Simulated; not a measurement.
The cost of calculations on BH2TeCl

BH2TeCl has 5 atoms, and is taken here as neutral and with spin multiplicity 1. A run at the CCSD(T)/def2-TZVPP level (151 basis functions) finished in 35 s, on 2 threads of an Arm Neoverse V2. Every run below took under a minute.

Neighbour distances: B–Cl 1.71 Å, Te–H 1.66 Å. No bond of normal length joins BCl and H2Te, which come within 4.17 Å. Single points, run with an electronic-structure code. Settings: def2-TZVPP (151 functions); core potential. Each one ran with 2 threads of an Arm Neoverse V2.

Method     Energy (hartree)  Correlation energy (hartree)  HOMO–LUMO gap (eV)  Wall time  Notes
PBE-D4     −753.97459        –                             –                   1.4 s
r²SCAN-D4  −754.26531        –                             –                   3.2 s
B3LYP-D4   −754.33197        –                             –                   1.9 s
PBE0-D4    −754.03390        –                             4.95                1.9 s
ωB97M-V    −754.14935        –                             –                   6.5 s
CCSD(T)    −753.08365        −0.78218                      –                   35 s       10 frozen orbitals

At the same numerical settings on the same kind of machine, r²SCAN-D4 took about 2.3 times as long as PBE-D4, ωB97M-V about 4.7 times and CCSD(T) about 25 times.

The CCSD(T) run was launched with:
    dft run in.yaml --threads 2 --pin off --events-out ev --progress --plain --max-ram 4352MiB

Each time is the wall time of a single run on a host shared with other jobs, which makes it rough. The program was a development build of December 2026, and later builds may differ in speed. Unless noted, its times include a search for a lower state from other starts. Results belong to these settings; their convergence is not shown here.
